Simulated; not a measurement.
# What PBE and CCSD(T) cost for CH5FSSi2

CH5FSSi2 (SMILES F[Si]1([SiH3])CS1) has 10 atoms, and is taken here as neutral and with spin multiplicity 1. A run at the CCSD(T)/def2-TZVPP level (258 basis functions) finished in 41 s, on 4 threads of an Intel Xeon 6975P-C (Granite Rapids). Every run below took under a minute.

Neighbour distances include: Si–S 2.07 Å, Si–Si 2.32 Å, Si–F 1.60 Å, C–S 1.88 Å. Single points, run with an electronic-structure code. Each run used 4 threads of an Intel Xeon 6975P-C (Granite Rapids).

| Method | Basis | Energy (hartree) | Correlation energy (hartree) | HOMO–LUMO gap (eV) | Dipole (D) | Wall time | Notes |
| --- | --- | --- | --- | --- | --- | --- | --- |
| PBE-D4 | def2-TZVPP (258 functions) | −1117.68227 | – | 4.59 | 1.79 | 1.6 s | also forces |
| r²SCAN-D4 | def2-TZVPP (258 functions) | −1118.15287 | – | 5.04 | 1.89 | 2.6 s | also forces |
| PBE0-D4 | def2-TZVPP (258 functions) | −1117.77565 | – | 6.58 | – | 2.2 s |  |
| ωB97M-V | def2-TZVPP (258 functions) | −1118.18085 | – | 10.53 | 1.97 | 7.0 s | also forces |
| ωB97X-V | def2-TZVPP (258 functions) | −1118.09604 | – | 10.94 | – | 4.4 s |  |
| B2PLYP | def2-TZVPP (258 functions) | −1117.83322 | – | – | – | 3.5 s | 17 frozen orbitals |
| MP2 | def2-QZVPP (474 functions) | −1116.70632 | −0.89897 | – | – | 13 s | 17 frozen orbitals |
| CCSD(T) | def2-TZVPP (258 functions) | −1116.68767 | −0.91593 | – | – | 41 s | 17 frozen orbitals |

At the same numerical settings on the same kind of machine, r²SCAN-D4/def2-TZVPP took about 1.6 times as long as PBE-D4/def2-TZVPP, and ωB97M-V/def2-TZVPP about 4.2 times. No ratio to PBE-D4/def2-TZVPP is drawn for the other higher levels, since the runs differ in settings.

The CCSD(T)/def2-TZVPP run was launched with `dft run in.yaml --threads 4 --pin off --events-out ev --progress --plain --max-ram 10444MiB`.

Times are wall-clock times, each measured once on a shared host, where other jobs can slow it. The program was a development build of December 2026, and later builds may differ in speed. Unless noted, its times include a search for a lower state from other starts. The results hold for the settings shown, and need not be converged.
